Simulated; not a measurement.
# Timings for C3HF9O3Si: LDA, CCSD(T) and more

C3HF9O3Si (SMILES FC(F)(F)O[SiH](OC(F)(F)F)OC(F)(F)F) has 17 atoms, and is taken here as neutral and with spin multiplicity 1. A run at the CCSD(T)/def2-TZVPP level (521 basis functions) needed 95 s, on one NVIDIA H100 GPU and 10 threads of an AMD EPYC 7R13 (Zen 3).

Neighbour distances: Si–O 1.64 Å, C–F 1.32 to 1.34 Å, C–O 1.34 Å, Si–H 1.46 Å. Single points, computed with an electronic-structure code. Each one ran with one NVIDIA H100 GPU and 10 threads of an AMD EPYC 7R13 (Zen 3).

| Method | Basis | Energy (hartree) | Correlation energy (hartree) | HOMO–LUMO gap (eV) | Dipole (D) | Wall time | Notes |
| --- | --- | --- | --- | --- | --- | --- | --- |
| LDA | def2-TZVPP (521 functions) | −1520.04434 | – | 8.62 | – | 1.8 s |  |
| revPBE-D4 | def2-TZVPP (521 functions) | −1528.98727 | – | 8.95 | – | 1.8 s |  |
| B97M-V | def2-TZVPP (521 functions) | −1528.97887 | – | 9.66 | – | 2.6 s |  |
| r²SCAN-D4 | def2-TZVPP (521 functions) | −1528.89940 | – | 9.70 | 0.88 | 2.4 s | also forces |
| HSE06-D4 | def2-TZVPP (521 functions) | −1528.06263 | – | 10.72 | – | 2.3 s |  |
| LC-ωPBE | def2-TZVPP (521 functions) | −1528.65814 | – | 16.66 | – | 2.2 s |  |
| PBE0-D4 | def2-TZVPP (521 functions) | −1528.11964 | – | 11.51 | – | 2.1 s |  |
| B2PLYP | def2-TZVPP (521 functions) | −1528.61713 | – | – | – | 3.2 s | 20 frozen orbitals |
| MP2 | def2-QZVPP (955 functions) | −1527.29498 | −3.78737 | – | – | 5.5 s | 20 frozen orbitals |
| RPA@PBE | def2-TZVPP (521 functions) | −1528.40973 | −5.17958 | – | – | 3.5 s | 20 frozen orbitals |
| CCSD(T) | def2-TZVPP (521 functions) | −1527.04297 | −3.59898 | – | – | 95 s | 20 frozen orbitals |

No ratio to LDA/def2-TZVPP is drawn for the higher levels, because of different settings or a GPU on a shared host.

The CCSD(T)/def2-TZVPP run was launched with `dft run in.yaml --threads 10 --pin off --events-out ev --progress --plain --max-ram 110592MiB --backend cuda --devices 0, --max-vram 75GiB`.

Each time is the wall time of a single run on a host shared with other jobs, which makes it rough. The program was a development build of December 2026, and later builds may differ in speed. Unless noted, its times include a search for a lower state from other starts. The results hold for the settings shown, and need not be converged.
